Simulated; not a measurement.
# Timings for CH4ClISi: PBE, CCSD(T) and more

CH4ClISi (SMILES [SiH3]C(Cl)I) has 8 atoms, and is taken here as neutral and with spin multiplicity 1. A run at the CCSD(T)/def2-TZVPP level (221 basis functions) took 2.1 min, on 4 threads of an Arm Neoverse V1. Every run below took under five minutes.

Neighbour distances include: C–I 2.15 Å, C–Cl 1.77 Å, Si–C 1.89 Å, Si–H 1.48 to 1.49 Å. Single points, computed with an electronic-structure code. Settings: core potential. Hardware for each run: 4 threads of an Arm Neoverse V1.

| Method | Basis | Energy (hartree) | Correlation energy (hartree) | HOMO–LUMO gap (eV) | Dipole (D) | Wall time | Notes |
| --- | --- | --- | --- | --- | --- | --- | --- |
| PBE-D4 | def2-TZVPP (221 functions) | −1087.54000 | – | 3.88 | 1.18 | 2.3 s | also forces |
| r²SCAN-D4 | def2-TZVPP (221 functions) | −1087.97473 | – | 4.31 | 1.30 | 4.8 s | also forces |
| B3LYP-D4 | def2-TZVPP (221 functions) | −1088.08740 | – | 5.47 | 1.28 | 4.5 s | also forces |
| PBE0-D4 | def2-TZVPP (221 functions) | −1087.63623 | – | 5.93 | – | 2.9 s |  |
| ωB97X-V | def2-TZVPP (221 functions) | −1087.80345 | – | 10.32 | – | 8.0 s |  |
| B2PLYP | def2-TZVPP (221 functions) | −1087.48245 | – | – | – | 5.5 s | 15 frozen orbitals |
| MP2 | def2-QZVPP (399 functions) | −1086.53940 | −1.20205 | – | – | 16 s | 15 frozen orbitals |
| CCSD(T) | def2-TZVPP (221 functions) | −1086.34801 | −1.03563 | – | – | 2.1 min | 15 frozen orbitals |

At the same numerical settings on the same kind of machine, r²SCAN-D4/def2-TZVPP took about 2.1 times as long as PBE-D4/def2-TZVPP, and B3LYP-D4/def2-TZVPP about 2.0 times. No ratio to PBE-D4/def2-TZVPP is drawn for the other higher levels, since the runs differ in settings.

The CCSD(T)/def2-TZVPP run was launched with `dft run in.yaml --threads 4 --pin off --events-out ev --progress --plain --max-ram 10444MiB`.

Each time is the wall time of a single run on a shared host, where other jobs can slow it. The program was a development build of December 2026, and later builds may differ in speed. Unless noted, its times include a search for a lower state from other starts. Results belong to these settings; their convergence is not shown here.
